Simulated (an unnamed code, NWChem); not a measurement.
# The cost of calculations on CH7FGeSi

CH7FGeSi (SMILES [CH3][GeH]([F])[SiH3]) has 11 atoms, and is taken here as neutral and with spin multiplicity 1. A run at the CCSD(T)/def2-TZVPP level (250 basis functions) needed 3.7 min in the unnamed code, on 4 threads of an Arm Neoverse V1.

Neighbour distances include: Ge–Si 2.39 Å, Ge–F 1.76 Å, Ge–C 1.94 Å, Ge–H 1.54 Å. Single points, run with the unnamed code. Each run used 4 threads of an Arm Neoverse V1.

| Method | Basis | Energy (hartree) | Correlation energy (hartree) | HOMO–LUMO gap (eV) | Dipole (D) | Wall time | Notes |
| --- | --- | --- | --- | --- | --- | --- | --- |
| LDA | def2-TZVPP (250 functions) | −2503.38742 | – | 5.66 | – | 1.4 s |  |
| revPBE-D4 | def2-TZVPP (250 functions) | −2508.51889 | – | 5.86 | – | 2.3 s |  |
| B97M-V | def2-TZVPP (250 functions) | −2508.27231 | – | 6.33 | – | 11 s |  |
| r²SCAN-D4 | def2-TZVPP (250 functions) | −2508.66623 | – | 6.34 | 2.31 | 6.0 s | also forces |
| HSE06-D4 | def2-TZVPP (250 functions) | −2508.22718 | – | 7.08 | – | 4.1 s |  |
| PBE0-D4 | def2-TZVPP (250 functions) | −2508.24089 | – | 7.85 | – | 3.8 s |  |
| r²SCAN0-D4 | def2-TZVPP (250 functions) | −2508.62782 | – | 8.17 | – | 6.0 s |  |
| B2PLYP | def2-TZVPP (250 functions) | −2508.18264 | – | – | – | 6.5 s | 16 frozen orbitals |
| MP2 | def2-QZVPP (483 functions) | −2506.98129 | −1.12478 | – | – | 26 s | 16 frozen orbitals |
| RPA@PBE | def2-TZVPP (250 functions) | −2507.08261 | −1.35391 | – | – | 5.5 s | 16 frozen orbitals |
| CCSD(T) | def2-TZVPP (250 functions) | −2506.68481 | −0.88619 | – | – | 3.7 min | 16 frozen orbitals |

With matching settings and hardware, B2PLYP/def2-TZVPP took about 4.7 times as long as LDA/def2-TZVPP, RPA@PBE/def2-TZVPP about 3.9 times and CCSD(T)/def2-TZVPP about 160 times. No ratio to LDA/def2-TZVPP is drawn for r²SCAN-D4/def2-TZVPP or MP2/def2-QZVPP, since the runs differ in settings.

Neighbour distances include: Ge–Si 2.39 Å, Ge–F 1.76 Å, Ge–C 1.94 Å, Ge–H 1.54 Å. Single points with forces, run with NWChem 7.3.0.

| Method | Basis | Energy (hartree) | Correlation energy (hartree) | HOMO–LUMO gap (eV) | Dipole (D) | Notes |
| --- | --- | --- | --- | --- | --- | --- |
| HF | def2-SVP (113 functions) | −2505.25557 | – | 14.14 | 2.63 |  |
| PBE0 | def2-SVP (113 functions) | −2507.69734 | – | 8.02 | 2.32 |  |
| MP2 | 6-31G (72 functions) | −2505.75830 | −0.47927 | – | – | 16 frozen orbitals |

No ratio to HF/def2-SVP is drawn for PBE0/def2-SVP or MP2/6-31G, since the runs differ in hardware or settings.

The CCSD(T)/def2-TZVPP run was launched with `dft run in.yaml --threads 4 --pin off --events-out ev --progress --plain --max-ram 10444MiB`.

Times are wall-clock times, each measured once on a host shared with other jobs, which makes it rough. The times of the unnamed code are those of a development build of December 2026. Unless noted, its times include a search for a lower state from other starts. Results belong to these settings; their convergence is not shown here.
